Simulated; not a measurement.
# What PBE and MP2 cost for C21H28

C21H28 has 49 atoms, and is taken here as neutral and with spin multiplicity 1. A run at the MP2/def2-SVP level (434 basis functions) needed 15 s, on one NVIDIA H100 GPU and 2 threads of an AMD EPYC 7R13 (Zen 3).

Neighbour distances: C–C 1.53 to 1.58 Å, C–H 1.11 Å. Single points, run with an electronic-structure code. Settings: def2-TZVP (819 functions); no search from other starts; density fitting; started from an earlier run. Hardware for each run: one NVIDIA H100 GPU and 2 threads of an AMD EPYC 7R13 (Zen 3).

| Method | Energy (hartree) | HOMO–LUMO gap (eV) | Dipole (D) | Wall time | Notes |
| --- | --- | --- | --- | --- | --- |
| PBE-D4 | −816.37645 | 5.66 | – | 9.0 s |  |
| r²SCAN-D4 | −816.95374 | 6.39 | – | 10 s |  |
| PBE0-D4 | −816.51151 | 7.64 | 0.14 | 9.5 s | also forces |

No ratio to PBE-D4 is drawn for r²SCAN-D4 or PBE0-D4, because of different settings or a start from an earlier run.

Another geometry was used too. Neighbour distances: C–C 1.11 to 1.85 Å, C–H 0.71 to 1.31 Å. No bond of normal length joins its 7 pieces, which come within 1.34 Å. The geometry need not be a minimum. Single point with forces, run with an electronic-structure code. Settings: def2-SVP (434 functions); no search from other starts; density fitting; scalar-relativistic. MP2 (21 frozen orbitals) took 15 s on one NVIDIA H100 GPU and 2 threads of an AMD EPYC 7R13 (Zen 3). Result: energy −812.28936 hartree, correlation energy −3.16799 hartree.

The MP2/def2-SVP run was launched with `dft run in.yaml --threads 2 --pin off --events-out ev --progress --plain --max-ram 32768MiB --backend cuda --devices 0, --max-vram 18GiB`.

Times are wall-clock times, each measured once on a host shared with other jobs, which makes it rough. Other jobs may have used the GPU too. The program was a development build of December 2026, and later builds may differ in speed. The results hold for the settings shown, and need not be converged.
